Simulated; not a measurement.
# C3H4Mg: results and run times by method

C3H4Mg has 8 atoms, and is taken here as neutral and with spin multiplicity 1. A run at the CCSD(T)/def2-TZVPP level (181 basis functions) finished in 63 s, on 2 threads of an Arm Neoverse V2. Every run below took under five minutes.

Neighbour distances: Mg–C 2.24 Å, C–C 1.32 to 1.40 Å, Mg–H 1.74 Å, C–H 1.08 Å. Single points, run with an electronic-structure code. Settings: def2-TZVPP (181 functions). Each run used 2 threads of an Arm Neoverse V2.
- PBE-D4: 1.6 s; energy −316.38507 hartree
- r²SCAN-D4: 3.7 s; energy −316.56724 hartree
- B3LYP-D4: 1.9 s; energy −316.70589 hartree
- PBE0-D4: 2.1 s; energy −316.41679 hartree, HOMO–LUMO gap 3.85 eV
- ωB97M-V: 8.0 s; energy −316.60433 hartree
- CCSD(T) (4 frozen orbitals): 63 s; energy −316.14421 hartree, correlation energy −0.71348 hartree

At the same numerical settings on the same kind of machine, r²SCAN-D4 took about 2.2 times as long as PBE-D4, ωB97M-V about 4.9 times and CCSD(T) about 38 times.

The CCSD(T) run was launched with `dft run in.yaml --threads 2 --pin off --events-out ev --progress --plain --max-ram 4352MiB`.

Times are wall-clock times, each measured once on a shared host, where other jobs can slow it. The program was a development build of December 2026, and later builds may differ in speed. Unless noted, its times include a search for a lower state from other starts. Results belong to these settings; their convergence is not shown here.
